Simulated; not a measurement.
# Timings for C2H6FNSi: SVWN5 and B2GP-PLYP

C2H6FNSi has 11 atoms, and is taken here with a charge of +1 and with spin multiplicity 2. A run at the B2GP-PLYP/STO-3G level (35 basis functions) took 0.70 s, on 4 threads of an Arm Neoverse V2. Every run below took under ten seconds.

Neighbour distances include: Si–C 1.85 Å, C–F 1.37 Å, C–N 1.37 Å, C–C 1.34 Å. Single point with forces, computed with an electronic-structure code. Settings: 6-31G* (86 functions); restricted open-shell; no search from other starts. SVWN5 took 0.65 s on 4 threads of an Arm Neoverse V2. Result: energy −520.57622 hartree.

Another geometry was used too. Neighbour distances include: Si–C 1.88 Å, C–F 1.38 Å, C–N 1.36 Å, C–C 1.31 Å. The geometry need not be a minimum. Single point, computed with an electronic-structure code. Settings: STO-3G (35 functions); unrestricted; density fitting. B2GP-PLYP (9 frozen orbitals) took 0.70 s on 4 threads of an Arm Neoverse V2. Result: energy −516.56599 hartree.

The B2GP-PLYP/STO-3G run was launched with `dft run in.yaml --threads 4 --pin off --events-out ev --progress --plain --max-ram 10444MiB`.

Times are wall-clock times, each measured once on a shared host, where other jobs can slow it. The program was a development build of December 2026, and later builds may differ in speed. Unless noted, its times include a search for a lower state from other starts. The results hold for the settings shown, and need not be converged.
